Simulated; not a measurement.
TiH2ClF3: results and run times by method

TiH2ClF3 has 7 atoms, and is taken here as neutral and with spin multiplicity 1. A run at the CCSD(T)/def2-TZVPP level (227 basis functions) finished in 90 s, on 8 threads of a virtual AMD Turin. Every run below took under five minutes.

Neighbour distances: Ti–Cl 2.71 Å, Ti–F 1.74 Å, Ti–H 1.75 to 2.18 Å, Cl–H 1.38 Å. The geometry comes from a search for a transition state. Single points, computed with an electronic-structure code. Each run used 8 threads of a virtual AMD Turin.

Method     Basis                       Energy (hartree)  Correlation energy (hartree)  HOMO–LUMO gap (eV)  Wall time  Notes
LDA        def2-TZVPP (227 functions)  −1605.34935       –                             –                   1.3 s
PBE-D4     def2-TZVPP (227 functions)  −1610.09068       –                             –                   1.7 s
B97M-V     def2-TZVPP (227 functions)  −1610.32298       –                             –                   4.9 s
r²SCAN-D4  def2-TZVPP (227 functions)  −1610.59374       –                             –                   2.6 s
HF         STO-3G (44 functions)       −1589.94055       –                             –                   0.40 s
B3LYP-D4   def2-TZVPP (227 functions)  −1610.80069       –                             –                   2.4 s
PBE0-D4    def2-TZVPP (227 functions)  −1610.11559       –                             6.29                2.3 s
ωB97M-V    def2-TZVPP (227 functions)  −1610.58657       –                             –                   5.5 s
B2PLYP     def2-TZVPP (227 functions)  −1610.30433       –                             –                   4.1 s      13 frozen orbitals
MP2        def2-QZVPP (394 functions)  −1609.28266       −1.53858                      –                   9.5 s      13 frozen orbitals
RPA@PBE    def2-TZVPP (227 functions)  −1609.74452       −2.17682                      –                   4.2 s      13 frozen orbitals
CCSD(T)    def2-TZVPP (227 functions)  −1609.18907       −1.48715                      –                   90 s       13 frozen orbitals

At the same numerical settings on the same kind of machine, B2PLYP/def2-TZVPP took about 2.5 times as long as PBE-D4/def2-TZVPP, RPA@PBE/def2-TZVPP about 2.5 times and CCSD(T)/def2-TZVPP about 54 times. No ratio to PBE-D4/def2-TZVPP is drawn for MP2/def2-QZVPP, since the runs differ in settings.

The CCSD(T)/def2-TZVPP run was launched with:
    dft run in.yaml --threads 8 --pin off --events-out ev --progress --plain --max-ram 19148MiB

Times are wall-clock times, each measured once on a host shared with other jobs, which makes it rough. The times of the program are those of a development build of December 2026. Unless noted, its times include a search for a lower state from other starts. The results hold for the settings shown, and need not be converged.
